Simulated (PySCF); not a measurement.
# The cost of calculations on C5H3FNO2S

C5H3FNO2S (SMILES Cc1nc(C(=O)[O-])c(F)s1) has 13 atoms, and is taken here with a charge of −1 and with spin multiplicity 1. An NMR calculation at the PBE0/cc-pVDZ level (159 basis functions) needed 38 s in PySCF, on 1 thread of an Arm Neoverse V2.

Neighbour distances include: C–S 1.77 Å, C–F 1.33 Å, C–O 1.22 to 1.23 Å, C–N 1.27 to 1.36 Å. NMR calculations, computed with PySCF 2.14.0 (with in-house routines). Settings: density fitting. Each run used 1 thread of an Arm Neoverse V2.

| Method | Basis | Mean C shielding (ppm) | Mean H shielding (ppm) | HOMO–LUMO gap (eV) | Wall time | Notes |
| --- | --- | --- | --- | --- | --- | --- |
| LDA | pcseg-1 (159 functions) | 65.0 | 29.09 | 2.12 | 24 s |  |
| PBE0 | cc-pVDZ (159 functions) | 74.5 | 29.57 | 4.48 | 38 s | also field gradients, a triplet excitation and fields on a grid |

No ratio is drawn from the two times, since the runs differ in settings.

Times are wall-clock times, each measured once on a host shared with other jobs, which makes it rough. Results belong to these settings; their convergence is not shown here.
